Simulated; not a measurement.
# C10H6CrF12O6: results and run times by method

C10H6CrF12O6 has 35 atoms, and is taken here as neutral and with spin multiplicity 5, which need not be its ground state. A run at the RPA@PBE/def2-SVP level (453 basis functions) finished in 12 s, on one NVIDIA H100 GPU and 2 threads of an AMD EPYC 7R13 (Zen 3), building on an earlier run. Every run below took under a minute.

Neighbour distances include: Cr–O 1.97 to 2.44 Å, C–F 1.34 to 1.35 Å, C–O 1.27 to 1.28 Å, C–C 1.40 to 1.54 Å. Single points, run with an electronic-structure code. Settings: unrestricted; no search from other starts; started from an earlier run. Each run used one NVIDIA H100 GPU and 2 threads of an AMD EPYC 7R13 (Zen 3).

| Method | Basis | Energy (hartree) | Correlation energy (hartree) | Dipole (D) | Wall time | Notes |
| --- | --- | --- | --- | --- | --- | --- |
| LDA | def2-TZVP (949 functions) | −3063.29360 | – | – | 9.0 s | density fitting |
| PBE-D4 | def2-TZVP (949 functions) | −3077.46857 | – | – | 13 s | density fitting |
| r²SCAN-D4 | def2-TZVP (949 functions) | −3078.79442 | – | 0.62 | 19 s | density fitting; also forces |
| HF | def2-TZVP (949 functions) | −3068.98661 | – | – | 10 s | density fitting |
| PBE0-D4 | def2-TZVP (949 functions) | −3077.45244 | – | – | 20 s | density fitting |
| MP2 | def2-SVP (453 functions) | −3071.22869 | −4.84178 | – | 11 s | 33 frozen orbitals |
| RPA@PBE | def2-SVP (453 functions) | −3073.22079 | −7.22858 | – | 12 s | 33 frozen orbitals |

No ratio to PBE-D4/def2-TZVP is drawn for the higher levels, because of different settings or a start from an earlier run.

The RPA@PBE/def2-SVP run was launched with `dft run in.yaml --threads 2 --pin off --events-out ev --progress --plain --max-ram 32768MiB --backend cuda --devices 0, --max-vram 18GiB`.

Each time is the wall time of a single run on a host shared with other jobs, which makes it rough. Other jobs may have used the GPU too. The times of the program are those of a development build of December 2026. Results belong to these settings; their convergence is not shown here.
